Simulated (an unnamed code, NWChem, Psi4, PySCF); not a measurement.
# PBE and CCSD(T) for C3H7

C3H7 has 10 atoms, and is taken here with a charge of −1 and with spin multiplicity 1.

Neighbour distances: C–C 1.48 Å, C–H 1.08 to 1.10 Å. Single points, computed with Psi4 1.11. Settings: 6-311+G** (108 functions).

| Method | Energy (hartree) | Correlation energy (hartree) | HOMO–LUMO gap (eV) | Wall time | Hardware | Notes |
| --- | --- | --- | --- | --- | --- | --- |
| SVWN5 | −117.34049 | – | 0.53 | 39 s | 1 thread, Intel Xeon Platinum 8488C (Sapphire Rapids) | also forces |
| revPBE | −118.44222 | – | 0.42 | 42 s | 1 thread, Intel Xeon Platinum 8488C (Sapphire Rapids) | also forces |
| r²SCAN | −118.39452 | – | 0.99 | 71 s | 1 thread, Intel Xeon 6975P-C (Granite Rapids) | also forces |
| HF | −117.58195 | – | 5.19 | 12 s | 1 thread, AMD EPYC 7R43 (Zen 3) | also forces |
| CAM-B3LYP | −118.40170 | – | 3.44 | 54 s | 1 thread, Intel Xeon Platinum 8488C (Sapphire Rapids) | also forces |
| HSE06 | −118.33317 | – | 1.07 | 47 s | 1 thread, AMD EPYC 9R45 (Zen 5) | also forces |
| ωB97M-V | −118.39364 | – | 4.51 | 6.2 min | 1 thread, Intel Xeon Platinum 8375C (Ice Lake) |  |
| B2PLYP | −118.33091 | – | – | 23 s | 1 thread, Intel Xeon 6975P-C (Granite Rapids) | 3 frozen orbitals; density fitting for correlation |
| MP2 | −118.06902 | −0.48708 | – | 14 s | 1 thread, AMD EPYC 7R43 (Zen 3) | 3 frozen orbitals |
| MP3 | −118.10169 | −0.51975 | – | 14 s | 1 thread, Intel Xeon 6975P-C (Granite Rapids) | 3 frozen orbitals |
| CCSD | −118.10774 | −0.52579 | – | 47 s | 1 thread, Intel Xeon 6975P-C (Granite Rapids) | 3 frozen orbitals |

At the same numerical settings on the same kind of machine, CCSD took about 3.5 times as long as MP3. The highest filled level lies above zero in at least one run, where the extra charge is then held only by the finite basis. MP2 gives 93 % of the correlation energy of CCSD.

The geometry is the same as above. Single points, computed with PySCF 2.14.0. Settings: 6-311+G** (108 functions). Each one ran with 1 thread of an Intel Xeon at 2.7 GHz.

| Method | Energy (hartree) | Correlation energy (hartree) | HOMO–LUMO gap (eV) | Notes |
| --- | --- | --- | --- | --- |
| PBE | −118.30494 | – | 0.47 |  |
| r²SCAN | −118.39452 | – | 0.99 |  |
| PBE0 | −118.32284 | – | 1.76 |  |
| B2PLYP | −118.33092 | – | – | 3 frozen orbitals |
| CCSD(T) | −118.12624 | −0.54429 | – | 3 frozen orbitals |

The highest filled level lies above zero in at least one run, where the extra charge is then held only by the finite basis.

The geometry is the same as above. Single points, computed with NWChem 7.3.0. Settings: 6-311+G** (108 functions).

| Method | Energy (hartree) | Correlation energy (hartree) | HOMO–LUMO gap (eV) | Hardware | Notes |
| --- | --- | --- | --- | --- | --- |
| PBE | −118.30494 | – | 0.47 | 1 thread, Intel Xeon Platinum 8488C (Sapphire Rapids) |  |
| r²SCAN | −118.39454 | – | 0.99 | 1 thread, Intel Xeon Platinum 8488C (Sapphire Rapids) |  |
| HF | −117.58195 | – | – | 1 thread, AMD EPYC 7R43 (Zen 3) |  |
| B3LYP | −118.48816 | – | 1.45 | 1 thread, Intel Xeon Platinum 8488C (Sapphire Rapids) |  |
| B2PLYP | −118.33092 | – | – | 1 thread, Intel Xeon 6975P-C (Granite Rapids) | 3 frozen orbitals |
| MP2 | −118.06902 | −0.48708 | – | 1 thread, AMD EPYC 7R43 (Zen 3) | 3 frozen orbitals |
| CCSD(T) | −118.12624 | −0.54429 | – | 1 thread, AMD EPYC 7R43 (Zen 3) | 3 frozen orbitals |

The highest filled level lies above zero in at least one run, where the extra charge is then held only by the finite basis. MP2 gives 89 % of the correlation energy of CCSD(T).

The geometry is the same as above. Single points, computed with the unnamed code. Each run used 1 thread of an Arm Neoverse V2.

| Method | Basis | Energy (hartree) | Correlation energy (hartree) | HOMO–LUMO gap (eV) | Notes |
| --- | --- | --- | --- | --- | --- |
| B3LYP | 6-31G* (59 functions) | −118.41316 | – | 4.12 |  |
| MP2 | def2-SVP (77 functions) | −117.90206 | −0.45028 | – | 3 frozen orbitals; unrestricted |
| CCSD(T) | def2-SVP (77 functions) | −117.96024 | −0.50845 | – | 3 frozen orbitals; unrestricted |

No ratio to B3LYP/6-31G* is drawn for MP2/def2-SVP or CCSD(T)/def2-SVP, since the runs differ in settings. The highest filled level lies above zero in at least one run, where the extra charge is then held only by the finite basis. MP2/def2-SVP gives 89 % of the correlation energy of CCSD(T)/def2-SVP.

The CCSD(T)/6-311+G** (PySCF) run was launched with `OMP_NUM_THREADS=1 python job.py`.

Times are wall-clock times, each measured once on a shared host, where other jobs can slow it. The unnamed code was a development build of December 2026. The results hold for the settings shown, and need not be converged.
